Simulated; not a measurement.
# What PBE and r²SCAN cost for CaAl2Ge2

The system is a crystal of composition CaAl2Ge2. A run at the r²SCAN level (10 atoms, 6×6×6 k mesh) finished in 40 s, on 1 thread of an Intel Xeon 6975P-C (Granite Rapids). Every run below took under five minutes.

Cell: 10 atoms, space group Fddd, edges of 7.163, 6.809 and 6.665 Å, angles of 64.2°, 58.9° and 56.9°, 22.78 Å³ per atom. Single points with forces and stress, computed with an electronic-structure code. Settings: a 6×6×6 k mesh; no spin polarisation. Each run used 1 thread of an Intel Xeon 6975P-C (Granite Rapids).
- PBE (plane waves to 420 eV with PAW; also bands on a path, DOS, Bader charges, populations and fields on a grid): 2.4 min; no gap, pressure 0.0 GPa, largest force 0.006 eV/Å
- r²SCAN (plane waves to 500 eV with PAW): 40 s; no gap, pressure −1.4 GPa, largest force 0.125 eV/Å

No cost ratio is given, since the runs differ in settings.

The r²SCAN run was launched with `dft run input.yaml --threads 1 --pin off --max-ram 2560MiB --backend cpu --events-out ev --progress --plain --runs-dir out`.

Each time is the wall time of a single run on a host shared with other jobs, which makes it rough. The program was a development build of December 2026, and later builds may differ in speed. Results belong to these settings; their convergence is not shown here.
